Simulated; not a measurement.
# How long does CCSDT(Q) take for AlSi?

AlSi has 2 atoms, and is taken here as neutral and with spin multiplicity 6, which need not be its ground state. A run at the CCSDT(Q)/cc-pVTZ level (68 basis functions) finished in 30 s, on 1 thread of an Arm Neoverse V2. Every run below took under a minute.

Neighbour distances: Al–Si 2.42 Å. The geometry need not be a minimum. Single points, run with an electronic-structure code.

| Method | Basis | Energy (hartree) | Correlation energy (hartree) | Wall time | Hardware | Notes |
| --- | --- | --- | --- | --- | --- | --- |
| PBE | cc-pVTZ (68 functions) | −531.41659 | – | 1.7 s | 1 thread, Arm Neoverse V2 | unrestricted |
| r²SCAN | cc-pVTZ (68 functions) | −531.65474 | – | 5.5 s | 1 thread, Arm Neoverse V2 | unrestricted |
| HF | cc-pVTZ (68 functions) | −530.70593 | – | 0.60 s | 1 thread, Arm Neoverse V2 | unrestricted |
| B3LYP | cc-pVTZ (68 functions) | −531.72446 | – | 2.0 s | 1 thread, Arm Neoverse V2 | unrestricted |
| PBE0 | cc-pVTZ (68 functions) | −531.46808 | – | 2.1 s | 1 thread, Arm Neoverse V2 | unrestricted |
| ωB97M-V | cc-pVTZ (68 functions) | −531.64496 | – | 8.0 s | 1 thread, Arm Neoverse V2 | unrestricted |
| PBE-QIDH | cc-pVTZ (68 functions) | −531.28938 | – | 2.8 s | 1 thread, Arm Neoverse V2 | 10 frozen orbitals; unrestricted |
| RPA@PBE | cc-pVTZ (68 functions) | −530.91074 | −0.22344 | 2.3 s | 1 thread, Arm Neoverse V2 | 10 frozen orbitals; unrestricted |
| SC-NEVPT2(7,8) | 6-31G (26 functions) | −530.68604 | – | 0.51 s | 1 thread, Arm Neoverse V2 | restricted open-shell |
| CCSD(T) | cc-pVTZ (68 functions) | −530.81855 | −0.11260 | 3.5 s | 1 thread, Arm Neoverse V2 | 10 frozen orbitals; unrestricted |
| CCSD(T) | def2-QZVPP (140 functions) | −530.82976 | −0.11833 | 7.5 s | 4 threads, Arm Neoverse V1 | 10 frozen orbitals; unrestricted |
| CCSDT | def2-SVPD (48 functions) | −530.61528 | −0.09658 | 3.7 s | 1 thread, Arm Neoverse V2 | 10 frozen orbitals; unrestricted; no search from other starts |
| CCSDT(Q) | cc-pVTZ (68 functions) | −530.82028 | −0.11434 | 30 s | 1 thread, Arm Neoverse V2 | 10 frozen orbitals; unrestricted |
| full CI | cc-pVDZ (36 functions) | −530.78546 | – | 35 s | 1 × NVIDIA H100 + 1 thread, AMD EPYC 7R13 (Zen 3) | 10 frozen orbitals; restricted open-shell |

No ratio to PBE/cc-pVTZ is drawn for the higher levels, because of different hardware or settings or searches for a lower state. CCSDT(Q)/cc-pVTZ lies 1.73 millihartree below CCSD(T)/cc-pVTZ.

The CCSDT(Q)/cc-pVTZ run was launched with `dft run in.yaml --threads 1 --pin off --events-out ev --progress --plain --max-ram 2393MiB`.

Each time is the wall time of a single run on a shared host, where other jobs can slow it. Other jobs may have used the GPU too. The program was a development build of December 2026, and later builds may differ in speed. Unless noted, its times include a search for a lower state from other starts. The results hold for the settings shown, and need not be converged.
